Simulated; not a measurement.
# Timings for C4H3ClO2: r²SCAN, CCSD(T) and more

C4H3ClO2 (SMILES Oc1cocc1Cl) has 10 atoms, and is taken here as neutral and with spin multiplicity 1. A run at the CCSD(T)/def2-SVP level (117 basis functions) took 24 s, on 2 threads of an Arm Neoverse V2. Every run below took under a minute.

Neighbour distances include: C–Cl 1.73 Å, C–O 1.35 to 1.37 Å, C–C 1.38 to 1.44 Å, O–H 0.98 Å. Single points, computed with an electronic-structure code. Each run used 2 threads of an Arm Neoverse V2.
- MP2 (def2-TZVPP, 270 functions; 11 frozen orbitals): 11 s; energy −763.80557 hartree, correlation energy −1.28613 hartree
- CCSD(T) (def2-SVP, 117 functions; 11 frozen orbitals): 24 s; energy −763.09774 hartree, correlation energy −1.09092 hartree

No ratio is drawn from the two times, since the runs differ in settings.

Another geometry was used too. Neighbour distances include: C–Cl 1.72 Å, C–O 1.34 to 1.35 Å, C–C 1.36 to 1.43 Å, O–H 0.97 Å. Single point, run with an electronic-structure code. Settings: def2-SVP (117 functions); no search from other starts. r²SCAN-D4 took 2.0 s on 2 threads of an Arm Neoverse V2. Result: energy −764.27714 hartree, HOMO–LUMO gap 4.92 eV.

The CCSD(T)/def2-SVP run was launched with `dft run input.yaml --threads 2 --pin off --max-ram 5220MiB --events-out events.jsonl --progress --plain --runs-dir runs`.

Times are wall-clock times, each measured once on a shared host, where other jobs can slow it. The times of the program are those of a development build of December 2026. Unless noted, its times include a search for a lower state from other starts. The results hold for the settings shown, and need not be converged.
